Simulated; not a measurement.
How long does PBE0 take for C4H12GeS2?

C4H12GeS2 has 19 atoms, and is taken here as neutral and with spin multiplicity 3, which need not be its ground state. A run at the PBE0-D4/def2-TZVP level (318 basis functions) needed 4.1 s, on one NVIDIA H100 GPU and 2 threads of an AMD EPYC 7R13 (Zen 3). Every run below took under ten seconds.

Neighbour distances: Ge–S 2.23 to 2.25 Å, Ge–C 1.95 to 1.96 Å, C–S 1.83 Å, C–H 1.10 Å. Single points, computed with an electronic-structure code. Settings: def2-TZVP (318 functions); unrestricted; no search from other starts. Each one ran with one NVIDIA H100 GPU and 2 threads of an AMD EPYC 7R13 (Zen 3).

Method     Energy (hartree)  Wall time  Notes
PBE-D4     −3032.14670       4.2 s      started from an earlier run
r²SCAN-D4  −3032.85121       5.5 s      started from an earlier run
PBE0-D4    −3032.28417       4.1 s

No ratio to PBE-D4 is drawn for r²SCAN-D4 or PBE0-D4, because of different settings or a start from an earlier run.

The PBE0-D4 run was launched with:
    dft run in.yaml --threads 2 --pin off --events-out ev --progress --plain --max-ram 31744MiB --backend cuda --devices 0, --max-vram 18GiB

Each time is the wall time of a single run on a shared host, where other jobs can slow it. Other jobs may have used the GPU too. The program was a development build of December 2026, and later builds may differ in speed. Results belong to these settings; their convergence is not shown here.
